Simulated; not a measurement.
Timings for AlSi2NH7Cl: PBE, CCSD(T) and more

AlSi2NH7Cl (SMILES [NH2][AlH][SiH2][SiH2]Cl) has 12 atoms, and is taken here as neutral and with spin multiplicity 1. A run at the CCSD(T)/def2-TZVPP level (297 basis functions) took 4.3 min, on 4 threads of an Arm Neoverse V1. Every run below took under five minutes.

Neighbour distances include: Si–Cl 2.08 Å, Si–Si 2.33 Å, Al–Si 2.45 Å, Al–N 1.76 Å. Single points, run with an electronic-structure code. Each one ran with 4 threads of an Arm Neoverse V1.

Method     Basis                       Energy (hartree)  Correlation energy (hartree)  HOMO–LUMO gap (eV)  Dipole (D)  Wall time  Notes
PBE-D4     def2-TZVPP (297 functions)  −1340.03590       –                             4.29                0.82        3.7 s      also forces
r²SCAN-D4  def2-TZVPP (297 functions)  −1340.58750       –                             4.77                0.83        8.0 s      also forces
B3LYP-D4   def2-TZVPP (297 functions)  −1340.83151       –                             5.80                0.85        8.5 s      also forces
PBE0-D4    def2-TZVPP (297 functions)  −1340.16023       –                             6.16                –           6.0 s
ωB97X-V    def2-TZVPP (297 functions)  −1340.51134       –                             10.28               –           13 s
B2PLYP     def2-TZVPP (297 functions)  −1340.18878       –                             –                   –           9.0 s      21 frozen orbitals
MP2        def2-QZVPP (547 functions)  −1338.79468       −0.79156                      –                   –           34 s       21 frozen orbitals
CCSD(T)    def2-TZVPP (297 functions)  −1338.79750       −0.83482                      –                   –           4.3 min    21 frozen orbitals

With matching settings and hardware, r²SCAN-D4/def2-TZVPP took about 2.2 times as long as PBE-D4/def2-TZVPP, and B3LYP-D4/def2-TZVPP about 2.3 times. No ratio to PBE-D4/def2-TZVPP is drawn for the other higher levels, since the runs differ in settings.

The CCSD(T)/def2-TZVPP run was launched with:
    dft run in.yaml --threads 4 --pin off --events-out ev --progress --plain --max-ram 10444MiB

Each time is the wall time of a single run on a host shared with other jobs, which makes it rough. The program was a development build of December 2026, and later builds may differ in speed. Unless noted, its times include a search for a lower state from other starts. The results hold for the settings shown, and need not be converged.
